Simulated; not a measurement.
What HF and r²SCAN cost for C7H7NS

C7H7NS (SMILES N=CC1=CC=CCC1=S) has 16 atoms, and is taken here as neutral and with spin multiplicity 1. A run at the r²SCAN-D4/def2-SVP level (165 basis functions) needed 4.5 s, on 2 threads of an Intel Xeon Platinum 8488C (Sapphire Rapids).

Neighbour distances include: C–S 1.65 Å, C–N 1.26 Å, C–C 1.34 to 1.50 Å, N–H 1.02 Å. Single points, computed with an electronic-structure code. Each one ran with 2 threads of an Intel Xeon Platinum 8488C (Sapphire Rapids).

Method     Basis                     Energy (hartree)  HOMO–LUMO gap (eV)  Wall time  Notes
r²SCAN-D4  def2-SVP (165 functions)  −723.26430        1.43                4.5 s      no search from other starts
HF         STO-3G (56 functions)     −712.69457        –                   0.81 s

No cost ratio is given, since the runs differ in settings.

The r²SCAN-D4/def2-SVP run was launched with:
    dft run input.yaml --threads 2 --pin off --max-ram 5220MiB --events-out events.jsonl --progress --plain --runs-dir runs

Each time is the wall time of a single run on a host shared with other jobs, which makes it rough. The program was a development build of December 2026, and later builds may differ in speed. Unless noted, its times include a search for a lower state from other starts. The results hold for the settings shown, and need not be converged.
